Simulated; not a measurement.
# MgAl2S4 at 2 levels of theory: results, times and hardware

The system is a crystal of composition MgAl2S4. A relaxation of cell and atoms at the r²SCAN+rVV10 level (7 atoms, 8×8×8 k mesh) took 2.2 min, on 4 threads of an Arm Neoverse V2.

Starting cell: 7 atoms, space group R3m, edges of 12.105 Å, angles of 16.9°, 18.73 Å³ per atom. Relaxation of cell and atoms, run with an electronic-structure code. Further output: fields on a grid. Settings: plane waves to 500 eV with PAW; an 8×8×8 k mesh; no spin polarisation. r²SCAN+rVV10 took 2.2 min on 4 threads of an Arm Neoverse V2. Result: relaxed volume 19.02 Å³/atom, no gap.

Starting cell: 7 atoms, space group P1, edges of 12.013, 12.052 and 12.008 Å, angles of 17.2°, 17.2° and 17.1°, 18.91 Å³ per atom. Relaxation of cell and atoms, run with an electronic-structure code. Further output: fields on a grid. Settings: plane waves to 420 eV with PAW; a 6×6×6 k mesh; no spin polarisation. PBEsol took 2.6 min on 4 threads of an Arm Neoverse V2. Result: relaxed volume 19.83 Å³/atom, gap 0.58 eV.

The r²SCAN+rVV10 run was launched with `dft run input.yaml --threads 4 --pin off --max-ram 4608MiB --backend cpu --events-out ev --progress --plain --runs-dir out`.

Times are wall-clock times, each measured once on a shared host, where other jobs can slow it. The program was a development build of December 2026, and later builds may differ in speed. Gaps are read on the k mesh, which can miss the band edges. Results belong to these settings; their convergence is not shown here.
